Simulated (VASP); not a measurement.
How long does r²SCAN take for In4Si4TeO13?

The system is a supercell of composition In4Si4TeO13. A run at the r²SCAN level (22 atoms, 4×4×4 k mesh) took 24 min in VASP, with 1 MPI rank on an Intel Xeon.

Cell: 22 atoms, edges of 6.656 Å, angles of 60°, 9.48 Å³ per atom. Single points with forces and stress, run with VASP 6.6.1. Settings: a 4×4×4 k mesh; no spin polarisation.

Method  Basis                          Gap (eV)  Pressure (GPa)  Largest force (eV/Å)  Wall time  Hardware                           Notes
PBE     PAW (In_d, O, Si, Te), 520 eV  2.28      48.6            0.150                 4.5 min    1 MPI rank, AMD EPYC 9R45 (Zen 5)  also fields on a grid
r²SCAN  PAW (In_d, O, Si, Te), 580 eV  2.86      42.1            0.150                 24 min     1 MPI rank, Intel Xeon             also field gradients

No cost ratio is given, since the runs differ in hardware and settings. The time of r²SCAN includes a first step with PBE, which took 5.5 min.

Each step of the r²SCAN run was launched with:
    mpirun -np 1 vasp_std > vasp.out

Each time is the wall time of a single run on a host shared with other jobs, which makes it rough. Gaps lie between the cell's highest filled and lowest empty level on the k mesh. Results belong to these settings; their convergence is not shown here.
